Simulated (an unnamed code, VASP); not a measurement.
# Be3N2 at 2 levels of theory: results, times and hardware

The system is a crystal of composition Be3N2. A relaxation of cell and atoms at the r²SCAN+rVV10 level (10 atoms, 6×6×6 k mesh) finished in 35 min in VASP, with 1 MPI rank on an Intel Xeon.

Starting cell: 10 atoms, space group C2/c, edges of 4.326, 4.326 and 4.660 Å, angles of 116.4°, 116.4° and 90.3°, 6.77 Å³ per atom. Relaxation of cell and atoms, run with VASP 6.6.1. Settings: plane waves to 660 eV with PAW (Be, N); a 6×6×6 k mesh; no spin polarisation. r²SCAN+rVV10 took 35 min with 1 MPI rank on an Intel Xeon. Result: relaxed volume 6.80 Å³/atom, gap 3.96 eV.

The time of r²SCAN+rVV10 includes a first relaxation with PBE, which took 4.6 min.

Starting cell: 10 atoms, space group C2/c, edges of 3.703, 3.703 and 5.230 Å, angles of 102.8°, 102.8° and 88.6°, 6.82 Å³ per atom. Relaxation of cell and atoms, run with the unnamed code. Settings: plane waves to 420 eV with PAW; a 6×6×4 k mesh; no spin polarisation. PBEsol result: relaxed volume 6.77 Å³/atom, gap 3.34 eV.

Each step of the r²SCAN+rVV10 run was launched with `mpirun -np 1 vasp_std > vasp.out`.

Times are wall-clock times, each measured once on a host shared with other jobs, which makes it rough. The unnamed code was a development build of December 2026. Gaps are read on the k mesh, which can miss the band edges. Results belong to these settings; their convergence is not shown here.
